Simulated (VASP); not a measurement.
# W4CO at 2 levels of theory: results, times and hardware

The system is a slab of composition W4CO. A run at the r²SCAN level (6 atoms, 12×12×1 k mesh) finished in 52 min in VASP, with 1 MPI rank on an Intel Xeon.

Cell: 6 atoms, edges of 2.841, 2.841 and 27.108 Å, angles of 90°, 90° and 120°. Single point with forces, stress and fields on a grid, computed with VASP 6.6.1. Settings: plane waves to 1100 eV with PAW (C_h, O_h, W_sv); a 12×12×1 k mesh; no spin polarisation. r²SCAN took 52 min with 1 MPI rank on an Intel Xeon. Result: no gap, largest force 0.184 eV/Å.

The time of r²SCAN includes a first step with PBE, which took 14 min.

Another structure of this composition: 6 atoms, edges of 2.732, 2.732 and 26.841 Å, angles of 90°, 90° and 109.5°. Single point with forces and stress, run with VASP 6.6.1. Settings: plane waves to 520 eV with PAW (C, O, W_sv); an 11×11×1 k mesh; no spin polarisation. PBEsol took 31 min with 1 MPI rank on an Intel Xeon Platinum 8259CL (Cascade Lake). Result: no gap, largest force 0.807 eV/Å.

The forces show that the atoms are well away from equilibrium.

Each step of the r²SCAN run was launched with `mpirun -np 1 vasp_std > vasp.out`.

Each time is the wall time of a single run on a host shared with other jobs, which makes it rough. Results belong to these settings; their convergence is not shown here.
